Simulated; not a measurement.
# CH6AlBGe at 2 levels of theory: results, times and hardware

CH6AlBGe has 10 atoms, and is taken here as neutral and with spin multiplicity 1. A run at the r²SCAN-D4/def2-SVP level (108 basis functions) finished in 1.1 s, on 2 threads of an Intel Xeon 6975P-C (Granite Rapids). Every run below took under ten seconds.

Neighbour distances include: Al–Ge 2.52 Å, B–Ge 2.01 Å, Al–B 2.37 Å, B–C 1.61 Å. Single points, run with an electronic-structure code. Each one ran with 2 threads of an Intel Xeon 6975P-C (Granite Rapids).

| Method | Basis | Energy (hartree) | HOMO–LUMO gap (eV) | Wall time | Notes |
| --- | --- | --- | --- | --- | --- |
| r²SCAN-D4 | def2-SVP (108 functions) | −2385.47018 | 1.81 | 1.1 s | no search from other starts |
| HF | STO-3G (43 functions) | −2355.96006 | – | 0.16 s |  |

No ratio is drawn from the two times, since the runs differ in settings.

The r²SCAN-D4/def2-SVP run was launched with `dft run input.yaml --threads 2 --pin off --max-ram 4350MiB --events-out events.jsonl --progress --plain --runs-dir runs`.

Times are wall-clock times, each measured once on a host shared with other jobs, which makes it rough. The times of the program are those of a development build of December 2026. Unless noted, its times include a search for a lower state from other starts. Results belong to these settings; their convergence is not shown here.
